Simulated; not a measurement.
# How long does r²SCAN take for Si2PH5?

Si2PH5 (SMILES [SiH2]=[Si][PH3+]) has 8 atoms, and is taken here with a charge of +1 and with spin multiplicity 2. A run at the r²SCAN-D4/def2-SVP level (79 basis functions) took 5.4 s, on 1 thread of an Arm Neoverse V2. Every run below took under ten seconds.

Neighbour distances: Si–P 2.42 Å, Si–Si 2.28 Å, P–H 1.38 to 1.39 Å, Si–H 1.47 Å. Single points, run with an electronic-structure code. Settings: unrestricted. Each run used 1 thread of an Arm Neoverse V2.

| Method | Basis | Energy (hartree) | Wall time | Notes |
| --- | --- | --- | --- | --- |
| r²SCAN-D4 | def2-SVP (79 functions) | −922.60862 | 5.4 s | no search from other starts |
| HF | STO-3G (32 functions) | −910.77643 | 0.38 s |  |

No cost ratio is given, since the runs differ in settings.

The r²SCAN-D4/def2-SVP run was launched with `dft run input.yaml --threads 1 --pin off --max-ram 2610MiB --events-out events.jsonl --progress --plain --runs-dir runs`.

Times are wall-clock times, each measured once on a host shared with other jobs, which makes it rough. The times of the program are those of a development build of December 2026. Unless noted, its times include a search for a lower state from other starts. Results belong to these settings; their convergence is not shown here.
